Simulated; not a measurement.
# The cost of calculations on Al36N35O

The system is a supercell of composition Al36N35O with a charge of −1 per cell. A run at the HSE06 level (72 atoms, 1×1×1 shifted k mesh) needed 79 s, on 8 threads of an Arm Neoverse V1, building on an earlier run. Every run below took under five minutes.

Cell: 72 atoms, edges of 9.389, 9.389 and 10.035 Å, angles of 90°, 90° and 120°, 10.64 Å³ per atom. Single points with forces, run with an electronic-structure code. Settings: no spin polarisation. Each one ran with 8 threads of an Arm Neoverse V1.
- PBE (plane waves to 420 eV with PAW (an earlier set); 2×2×2 shifted mesh; started from an earlier run; also populations and analysis of states): 24 s; gap 1.75 eV, largest force 0.102 eV/Å
- r²SCAN (plane waves to 500 eV with PAW (an earlier set); 1×1×1 shifted mesh): 11 s; gap 2.19 eV, largest force 0.231 eV/Å
- HSE06 (plane waves to 420 eV with PAW (an earlier set); 1×1×1 shifted mesh; started from an earlier run; also populations and analysis of states): 79 s; gap 2.74 eV, largest force 0.227 eV/Å

No ratio to PBE is drawn for r²SCAN or HSE06, since the runs differ in settings.

The HSE06 run was launched with `dft run input.yaml --threads 8 --pin off --max-ram 19783MiB --backend cpu --events-out ev --progress --plain --runs-dir out`.

Each time is the wall time of a single run on a shared host, where other jobs can slow it. The times of the program are those of a development build of December 2026. Gaps lie between the cell's highest filled and lowest empty level on the k mesh. The 1×1×1 mesh is coarse, and a denser one would cost more. Results belong to these settings; their convergence is not shown here.
